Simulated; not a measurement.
K3: results and run times by method

K3 has 3 atoms, and is taken here as neutral and with spin multiplicity 4, which need not be its ground state. A run at the CCSD(T)/def2-TZVPP level (99 basis functions) needed 5.5 s, on 4 threads of an Arm Neoverse V1, building on an earlier run. Every run below took under a minute.

Neighbour distances: K–K 4.96 Å. Single points, run with an electronic-structure code. Settings: unrestricted; no search from other starts; started from an earlier run. Each one ran with 4 threads of an Arm Neoverse V1.

Method   Basis                      Energy (hartree)  Correlation energy (hartree)  Wall time  Notes
PBE      def2-TZVP (99 functions)   −1799.07938       –                             2.3 s
revPBE   def2-TZVP (99 functions)   −1799.42992       –                             2.1 s
r²SCAN   def2-TZVP (99 functions)   −1799.62117       –                             6.5 s
B3LYP    def2-TZVP (99 functions)   −1799.77583       –                             3.2 s
HSE06    def2-TZVP (99 functions)   −1799.19876       –                             3.6 s
ωB97M-V  def2-TZVP (99 functions)   −1799.63915       –                             13 s
MP2      def2-TZVP (99 functions)   −1797.93973       −0.48255                      0.90 s     15 frozen orbitals
RPA@PBE  def2-TZVP (99 functions)   −1798.21718       −0.77272                      2.7 s      15 frozen orbitals
CCSD(T)  def2-TZVPP (99 functions)  −1797.98355       −0.52636                      5.5 s      15 frozen orbitals

No ratio to PBE/def2-TZVP is drawn for the higher levels, because of different settings or a start from an earlier run.

The CCSD(T)/def2-TZVPP run was launched with:
    dft run in.yaml --threads 4 --pin off --events-out ev --progress --plain --max-ram 3916MiB

Each time is the wall time of a single run on a host shared with other jobs, which makes it rough. The program was a development build of December 2026, and later builds may differ in speed. The results hold for the settings shown, and need not be converged.
